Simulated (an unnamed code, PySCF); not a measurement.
# What r²SCAN cost for C4H9ClOSi

C4H9ClOSi (SMILES ClCC1CC[SiH2]O1) has 16 atoms, and is taken here as neutral and with spin multiplicity 1.

Neighbour distances include: C–Cl 1.77 Å, Si–O 1.64 Å, Si–C 1.91 Å, C–O 1.40 Å. Single points, run with the unnamed code. Each one ran with 4 threads of an Arm Neoverse V2.
- r²SCAN-D4 (def2-SVP, 151 functions; no search from other starts): 2.6 s; energy −982.19576 hartree
- HF (STO-3G, 52 functions): 0.20 s; energy −968.95106 hartree

No cost ratio is given, since the runs differ in settings.

Another geometry was used too. Neighbour distances include: C–Cl 1.78 Å, Si–O 1.69 Å, Si–C 1.89 Å, C–O 1.42 Å. NMR calculation, computed with PySCF 2.14.0 (with in-house routines). Settings: pcSseg-1 (178 functions); density fitting; mPW1PW91. Result: mean C shielding 139.1 ppm, mean H shielding 28.45 ppm, HOMO–LUMO gap 8.46 eV.

The r²SCAN-D4/def2-SVP run was launched with `dft run input.yaml --threads 4 --pin off --max-ram 7830MiB --events-out events.jsonl --progress --plain --runs-dir runs`.

Each time is the wall time of a single run on a shared host, where other jobs can slow it. The times of the unnamed code are those of a development build of December 2026. Unless noted, its times include a search for a lower state from other starts. Results belong to these settings; their convergence is not shown here.
